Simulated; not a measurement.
# Timings for Hf2Si2: PBE, RPA@PBE and more

Hf2Si2 has 4 atoms, and is taken here as neutral and with spin multiplicity 5, which need not be its ground state. A run at the RPA@PBE/def2-TZVP level (154 basis functions) needed 5.5 s, on 4 threads of an Arm Neoverse V2, building on an earlier run. Every run below took under a minute.

Neighbour distances: Hf–Hf 2.64 Å, Hf–Si 2.60 Å, Si–Si 2.62 Å. Single points, run with an electronic-structure code. Settings: def2-TZVP (154 functions); unrestricted; no search from other starts; core potential; started from an earlier run. Each run used 4 threads of an Arm Neoverse V2.

| Method | Energy (hartree) | Correlation energy (hartree) | Wall time | Notes |
| --- | --- | --- | --- | --- |
| PBE-D4 | −674.64730 | – | 2.9 s |  |
| r²SCAN-D4 | −674.86332 | – | 9.0 s |  |
| CAM-B3LYP-D4 | −674.73123 | – | 12 s |  |
| HSE06-D4 | −674.59376 | – | 4.7 s |  |
| PBE0-D4 | −674.60610 | – | 5.5 s |  |
| B2PLYP | −674.39470 | – | 9.0 s | 10 frozen orbitals |
| RPA@PBE | −673.73484 | −1.19473 | 5.5 s | 10 frozen orbitals |

No ratio to PBE-D4 is drawn for the higher levels, because of a start from an earlier run.

The RPA@PBE run was launched with `dft run in.yaml --threads 4 --pin off --events-out ev --progress --plain --max-ram 3916MiB`.

Each time is the wall time of a single run on a shared host, where other jobs can slow it. The times of the program are those of a development build of December 2026. The results hold for the settings shown, and need not be converged.
